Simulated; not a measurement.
# Timings for Sc2ZnGa: PBE and r²SCAN

The system is a crystal of composition Sc2ZnGa. A relaxation of cell and atoms at the r²SCAN level (4 atoms, 12×12×12 k mesh) finished in 75 s, on 1 thread of an Arm Neoverse V2. Every run below took under five minutes.

Starting cell: 4 atoms, space group Fm-3m, edges of 4.714 Å, angles of 60°, 18.52 Å³ per atom. Relaxations of cell and atoms, computed with an electronic-structure code. Settings: a 12×12×12 k mesh; no spin polarisation. Each one ran with 1 thread of an Arm Neoverse V2.

| Method | Basis | Relaxed volume (Å³/atom) | Gap (eV) | Wall time |
| --- | --- | --- | --- | --- |
| PBE | PAW, 420 eV | 18.81 | none | 34 s |
| r²SCAN | PAW, 500 eV | 18.48 | none | 75 s |

No cost ratio is given, since the runs differ in settings.

The r²SCAN run was launched with `dft run input.yaml --threads 1 --pin off --max-ram 2560MiB --backend cpu --events-out ev --progress --plain --runs-dir out`.

Times are wall-clock times, each measured once on a shared host, where other jobs can slow it. The program was a development build of December 2026, and later builds may differ in speed. Results belong to these settings; their convergence is not shown here.
